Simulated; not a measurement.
# What BLYP and CCSD(T) cost for CH4Cl2SSn

CH4Cl2SSn (SMILES [CH3][Sn]([SH])([Cl])[Cl]) has 9 atoms, and is taken here as neutral and with spin multiplicity 1. A run at the CCSD(T)/def2-TZVPP level (263 basis functions) needed 94 s, on 4 threads of an AMD EPYC 9R45 (Zen 5). Every run below took under five minutes.

Neighbour distances include: Sn–Cl 2.32 Å, Sn–S 2.38 Å, Sn–C 2.12 Å, S–H 1.34 Å. Single points, computed with an electronic-structure code. Settings: core potential. Hardware for each run: 4 threads of an AMD EPYC 9R45 (Zen 5).

| Method | Basis | Energy (hartree) | Correlation energy (hartree) | HOMO–LUMO gap (eV) | Dipole (D) | Wall time | Notes |
| --- | --- | --- | --- | --- | --- | --- | --- |
| BLYP-D4 | def2-TZVPP (263 functions) | −1573.52622 | – | 3.92 | – | 1.1 s |  |
| revPBE-D4 | def2-TZVPP (263 functions) | −1573.41015 | – | 4.07 | – | 1.1 s |  |
| B97M-V | def2-TZVPP (263 functions) | −1573.26359 | – | 4.73 | – | 3.7 s |  |
| r²SCAN-D4 | def2-TZVPP (263 functions) | −1573.57081 | – | 4.54 | 2.51 | 2.4 s | also forces |
| HSE06-D4 | def2-TZVPP (263 functions) | −1573.09491 | – | 5.43 | – | 2.0 s |  |
| LC-ωPBE | def2-TZVPP (263 functions) | −1573.24144 | – | 11.20 | – | 1.4 s |  |
| PBE0-D4 | def2-TZVPP (263 functions) | −1573.12212 | – | 6.21 | – | 1.9 s |  |
| B2PLYP | def2-TZVPP (263 functions) | −1572.96225 | – | – | – | 3.0 s | 20 frozen orbitals |
| MP2 | def2-QZVPP (469 functions) | −1571.64484 | −1.33145 | – | – | 9.0 s | 20 frozen orbitals |
| RPA@PBE | def2-TZVPP (263 functions) | −1571.86711 | −1.66374 | – | – | 2.5 s | 20 frozen orbitals |
| CCSD(T) | def2-TZVPP (263 functions) | −1571.41840 | −1.14635 | – | – | 94 s | 20 frozen orbitals |

With matching settings and hardware, B2PLYP/def2-TZVPP took about 2.8 times as long as BLYP-D4/def2-TZVPP, RPA@PBE/def2-TZVPP about 2.4 times and CCSD(T)/def2-TZVPP about 90 times. No ratio to BLYP-D4/def2-TZVPP is drawn for r²SCAN-D4/def2-TZVPP or MP2/def2-QZVPP, since the runs differ in settings.

The CCSD(T)/def2-TZVPP run was launched with `dft run in.yaml --threads 4 --pin off --events-out ev --progress --plain --max-ram 10444MiB`.

Each time is the wall time of a single run on a shared host, where other jobs can slow it. The times of the program are those of a development build of December 2026. Unless noted, its times include a search for a lower state from other starts. Results belong to these settings; their convergence is not shown here.
